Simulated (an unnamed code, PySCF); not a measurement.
# The cost of calculations on C5H7Cl

C5H7Cl (SMILES C=CC(Cl)=CC) has 13 atoms, and is taken here as neutral and with spin multiplicity 1. A run at the CCSD(T)/def2-SVP level (123 basis functions) finished in 51 s in the unnamed code, on 2 threads of an Intel Xeon at 2.5 GHz (Skylake/Cascade Lake).

Neighbour distances: C–Cl 1.74 Å, C–C 1.33 to 1.49 Å, C–H 1.08 to 1.09 Å. NMR calculations, computed with PySCF 2.14.0 (with in-house routines). Settings: density fitting. Hardware for each run: 1 thread of an Arm Neoverse V2.

| Method | Basis | Mean C shielding (ppm) | Mean H shielding (ppm) | HOMO–LUMO gap (eV) | Notes |
| --- | --- | --- | --- | --- | --- |
| OPBE | def2-TZVP (234 functions) | 84.6 | 27.40 | 3.79 | also fields on a grid |
| BHandHLYP | pcSseg-0 (72 functions) | 78.4 | 29.06 | 7.81 | continuum solvent, cyclohexane |
| PBE0 | pcSseg-1 (144 functions) | 76.0 | 27.32 | 5.70 | also field gradients |

No ratio to OPBE/def2-TZVP is drawn for BHandHLYP/pcSseg-0 or PBE0/pcSseg-1, since the runs differ in settings.

Another geometry was used too. Neighbour distances: C–Cl 1.76 Å, C–C 1.34 to 1.49 Å, C–H 1.09 to 1.10 Å. Single points, run with the unnamed code. Hardware for each run: 2 threads of an Intel Xeon at 2.5 GHz (Skylake/Cascade Lake).

| Method | Basis | Energy (hartree) | Correlation energy (hartree) | Wall time | Notes |
| --- | --- | --- | --- | --- | --- |
| MP2 | def2-TZVPP (295 functions) | −653.97016 | −1.01059 | 43 s | 10 frozen orbitals |
| CCSD(T) | def2-SVP (123 functions) | −653.49270 | −0.90380 | 51 s | 10 frozen orbitals |

No cost ratio is given, since the runs differ in settings.

Neighbour distances: C–Cl 1.74 Å, C–C 1.33 to 1.49 Å, C–H 1.08 to 1.09 Å. Single point, run with the unnamed code. Settings: def2-SVP (123 functions); no search from other starts. r²SCAN-D4 took 1.9 s on 2 threads of an Intel Xeon at 2.7 GHz. Result: energy −654.46798 hartree.

The CCSD(T)/def2-SVP run was launched with `dft run input.yaml --threads 2 --pin off --max-ram 5220MiB --events-out events.jsonl --progress --plain --runs-dir runs`.

Each time is the wall time of a single run on a shared host, where other jobs can slow it. The unnamed code was a development build of December 2026, and later builds may differ in speed. Unless noted, its times include a search for a lower state from other starts. Results belong to these settings; their convergence is not shown here.
